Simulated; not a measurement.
# What PBE0 and PBE-QIDH cost for MoH3O4Cl

MoH3O4Cl has 9 atoms, and is taken here with a charge of +1 and with spin multiplicity 2. A run at the PBE-QIDH/def2-TZVP level (219 basis functions) needed 1.8 min, on 4 threads of an Intel Xeon 6975P-C (Granite Rapids). Every run below took under five minutes.

Neighbour distances: Mo–Cl 2.44 Å, Mo–O 1.65 to 1.86 Å, O–H 0.97 Å. Single point, run with an electronic-structure code. Settings: def2-SVPD (177 functions); unrestricted; core potential. PBE0 took 30 s on 2 threads of an Arm Neoverse V2. Result: energy −830.04939 hartree.

Another geometry was used too. Neighbour distances: Mo–Cl 2.41 Å, Mo–O 1.61 to 1.96 Å, O–H 0.79 to 1.06 Å. The geometry need not be a minimum. Single point with forces, computed with an electronic-structure code. Settings: def2-TZVP (219 functions); unrestricted; core potential. PBE-QIDH (9 frozen orbitals) took 1.8 min on 4 threads of an Intel Xeon 6975P-C (Granite Rapids). Result: energy −830.25989 hartree.

The PBE-QIDH/def2-TZVP run was launched with `dft run in.yaml --threads 4 --pin off --events-out ev --progress --plain --max-ram 11315MiB`.

Times are wall-clock times, each measured once on a host shared with other jobs, which makes it rough. The program was a development build of December 2026, and later builds may differ in speed. Unless noted, its times include a search for a lower state from other starts. The results hold for the settings shown, and need not be converged.
